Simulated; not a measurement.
# What PBE and CCSDT(Q) cost for GaP2H

GaP2H has 4 atoms, and is taken here as neutral and with spin multiplicity 3, which need not be its ground state. A run at the CCSDT(Q)/cc-pVDZ level (68 basis functions) needed 1.8 min, on 1 thread of an Intel Xeon Platinum 8488C (Sapphire Rapids). Every run below took under five minutes.

Neighbour distances: Ga–P 2.45 Å, P–P 1.94 Å, P–H 1.61 Å. Single points, run with an electronic-structure code. Settings: cc-pVDZ (68 functions); unrestricted. Hardware for each run: 1 thread of an Intel Xeon Platinum 8488C (Sapphire Rapids).

| Method | Energy (hartree) | Correlation energy (hartree) | Wall time | Notes |
| --- | --- | --- | --- | --- |
| BLYP | −2608.13518 | – | 3.1 s |  |
| PBE | −2607.45951 | – | 3.3 s |  |
| r²SCAN | −2607.99397 | – | 4.0 s |  |
| HF | −2605.21055 | – | 4.3 s |  |
| B3LYP | −2608.14379 | – | 2.7 s |  |
| PBE0 | −2607.54747 | – | 3.0 s |  |
| ωB97M-V | −2607.90574 | – | 11 s |  |
| B2PLYP | −2607.37178 | – | 2.9 s | 24 frozen orbitals |
| MP2 | −2605.48094 | −0.27039 | 2.3 s | 19 frozen orbitals |
| RPA@PBE | −2605.64340 | −0.48086 | 4.8 s | 24 frozen orbitals |
| CCSD(T) | −2605.51987 | −0.30932 | 10 s | 24 frozen orbitals |
| CCSDT(Q) | −2605.52328 | −0.31273 | 1.8 min | 24 frozen orbitals |

No ratio to PBE is drawn for the higher levels, because of different settings or searches for a lower state. CCSDT(Q) lies 3.41 millihartree below CCSD(T).

The CCSDT(Q) run was launched with `dft run in.yaml --threads 1 --pin off --events-out ev --progress --plain --max-ram 2393MiB`.

Each time is the wall time of a single run on a shared host, where other jobs can slow it. The times of the program are those of a development build of December 2026. Unless noted, its times include a search for a lower state from other starts. The results hold for the settings shown, and need not be converged.
